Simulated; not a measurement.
# What PBE0 and CCSD(T) cost for CH7MgNSi

CH7MgNSi has 11 atoms, and is taken here as neutral and with spin multiplicity 1. A run at the CCSD(T)/def2-SVP level (99 basis functions) finished in 7.5 s, on 2 threads of an Arm Neoverse V1. Every run below took under ten seconds.

Neighbour distances include: Mg–Si 3.15 Å, Si–N 1.72 Å, Si–C 1.88 Å, Mg–N 1.92 Å. Single points, computed with an electronic-structure code. Hardware for each run: 2 threads of an Arm Neoverse V1.
- PBE0 (def2-TZVPD, 215 functions; also forces): 7.2 s; energy −586.37904 hartree, HOMO–LUMO gap 6.05 eV, dipole 1.35 D
- MP2 (def2-TZVPP, 234 functions; 8 frozen orbitals): 4.8 s; energy −585.75534 hartree, correlation energy −0.72846 hartree
- CCSD(T) (def2-SVP, 99 functions; 8 frozen orbitals): 7.5 s; energy −585.26292 hartree, correlation energy −0.52437 hartree

No ratio to PBE0/def2-TZVPD is drawn for MP2/def2-TZVPP or CCSD(T)/def2-SVP, since the runs differ in settings.

The CCSD(T)/def2-SVP run was launched with `dft run input.yaml --threads 2 --pin off --max-ram 4350MiB --events-out events.jsonl --progress --plain --runs-dir runs`.

Each time is the wall time of a single run on a shared host, where other jobs can slow it. The times of the program are those of a development build of December 2026. Unless noted, its times include a search for a lower state from other starts. Results belong to these settings; their convergence is not shown here.
